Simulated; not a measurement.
# How long does CCSD(T) take for C3H9BGeO?

C3H9BGeO (SMILES O[B]1CC[CH2][GeH2]1) has 15 atoms, and is taken here as neutral and with spin multiplicity 1. A run at the CCSD(T)/def2-SVP level (147 basis functions) finished in 38 s, on 4 threads of an Arm Neoverse V1. Every run below took under a minute.

Neighbour distances include: Ge–C 2.00 Å, B–Ge 2.10 Å, B–O 1.36 Å, C–C 1.54 to 1.55 Å. Single points, run with an electronic-structure code. Each run used 4 threads of an Arm Neoverse V1.

| Method | Basis | Energy (hartree) | Correlation energy (hartree) | Wall time | Notes |
| --- | --- | --- | --- | --- | --- |
| MP2 | def2-TZVPP (329 functions) | −2294.99755 | −1.11466 | 9.6 s | 14 frozen orbitals |
| CCSD(T) | def2-SVP (147 functions) | −2294.38287 | −1.00907 | 38 s | 14 frozen orbitals |

No ratio is drawn from the two times, since the runs differ in settings.

Another geometry was used too. Neighbour distances include: Ge–C 1.98 Å, B–Ge 2.05 Å, B–O 1.33 Å, C–C 1.53 to 1.54 Å. Single point, computed with an electronic-structure code. Settings: def2-SVP (147 functions); no search from other starts. r²SCAN-D4 took 2.1 s on 4 threads of an Arm Neoverse V1. Result: energy −2296.29953 hartree.

The CCSD(T)/def2-SVP run was launched with `dft run input.yaml --threads 4 --pin off --max-ram 7830MiB --events-out events.jsonl --progress --plain --runs-dir runs`.

Times are wall-clock times, each measured once on a host shared with other jobs, which makes it rough. The program was a development build of December 2026, and later builds may differ in speed. Unless noted, its times include a search for a lower state from other starts. The results hold for the settings shown, and need not be converged.
